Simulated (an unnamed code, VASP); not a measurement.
# What PBE and HSE06 cost for Ga2S2

The system is a slab of composition Ga2S2. A run at the HSE06 level (4 atoms, 6×6×1 k mesh) needed 68 s in the unnamed code, on one NVIDIA H100 GPU and 2 threads of an AMD EPYC 7R13 (Zen 3).

Cell: 4 atoms, edges of 3.592, 3.592 and 32.377 Å, angles of 90°, 90° and 120°. Single points with forces, stress and bands on a path, run with the unnamed code. Settings: no spin polarisation.
- PBE (plane waves to 420 eV with PAW; 12×12×1 mesh): 6.6 s on 2 threads of an AMD EPYC 7R13 (Zen 3); gap 2.48 eV, largest force 0.293 eV/Å
- r²SCAN (plane waves to 500 eV with PAW; 12×12×1 mesh): 15 s on 2 threads of an AMD EPYC 7R13 (Zen 3); gap 2.79 eV, largest force 0.000 eV/Å
- HSE06 (plane waves to 420 eV with PAW; 6×6×1 mesh): 68 s on one NVIDIA H100 GPU and 2 threads of an AMD EPYC 7R13 (Zen 3); gap 3.25 eV, largest force 0.117 eV/Å

No ratio to PBE is drawn for r²SCAN or HSE06, since the runs differ in hardware or settings.

The cell is the same as above. Single points with forces and stress, computed with VASP 6.6.1. Settings: no spin polarisation.
- PBE (plane waves to 400 eV with PAW (Ga_d, S); 12×12×1 mesh): gap 2.49 eV, largest force 0.303 eV/Å
- r²SCAN (plane waves to 440 eV with PAW (Ga_d, S); 12×12×1 mesh; also fields on a grid): gap 2.80 eV, largest force 0.016 eV/Å
- HSE06 (plane waves to 400 eV with PAW (Ga_d, S); 6×6×1 mesh): gap 3.26 eV, largest force 0.116 eV/Å

Each step of the HSE06 (VASP) run was launched with `mpirun -np 1 vasp_std > vasp.out`.

Each time is the wall time of a single run on a shared host, where other jobs can slow it. Other jobs may have used the GPU too. The times of the unnamed code are those of a development build of December 2026. Gaps lie between the cell's highest filled and lowest empty level on the k mesh. Results belong to these settings; their convergence is not shown here.
